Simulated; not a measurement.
# How long does HSE06 take for SrSn23O48?

The system is a supercell of composition SrSn23O48 with a charge of +1 per cell. A run at the HSE06 level (72 atoms, 1×1×1 shifted k mesh) took 83 s, on one NVIDIA GB200 GPU and 8 threads of an Arm Neoverse V2.

Cell: 72 atoms, edges of 9.538, 9.538 and 9.636 Å, angles of 90°, 12.18 Å³ per atom. Single point with forces, populations and analysis of states, run with an electronic-structure code. Settings: plane waves to 420 eV with PAW; a 1×1×1 shifted k mesh; spin-polarised; symmetry off. HSE06 took 83 s on one NVIDIA GB200 GPU and 8 threads of an Arm Neoverse V2. Result: gap 0.32 eV, largest force 1.645 eV/Å, net moment 3.00 μB.

At one k point in this cell, the results of HSE06 may be off. The forces show that the atoms are well away from equilibrium.

Starting cell: 72 atoms, edges of 9.538, 9.538 and 9.636 Å, angles of 90°, 12.18 Å³ per atom. Its atoms' positions may differ from those above. Relaxation of the atoms, computed with an electronic-structure code. Further output: populations. Settings: plane waves to 420 eV with PAW; a 1×1×1 shifted k mesh; spin-polarised; symmetry off. PBEsol took 9.1 s on one NVIDIA GB200 GPU and 8 threads of an Arm Neoverse V2. Result: gap 0.07 eV, net moment 0.99 μB.

The HSE06 run was launched with `dft run in.yaml --threads 8 --pin off --max-ram 118750MiB --runs-dir r --events-out ev --progress --plain --backend cuda --devices 0, --max-vram 170GiB`.

Times are wall-clock times, each measured once on a shared host, where other jobs can slow it. Other jobs may have used the GPU too. The program was a development build of December 2026, and later builds may differ in speed. With spin, its times can include a search for a lower state. Gaps lie between the cell's highest filled and lowest empty level on the k mesh. Results belong to these settings; their convergence is not shown here.
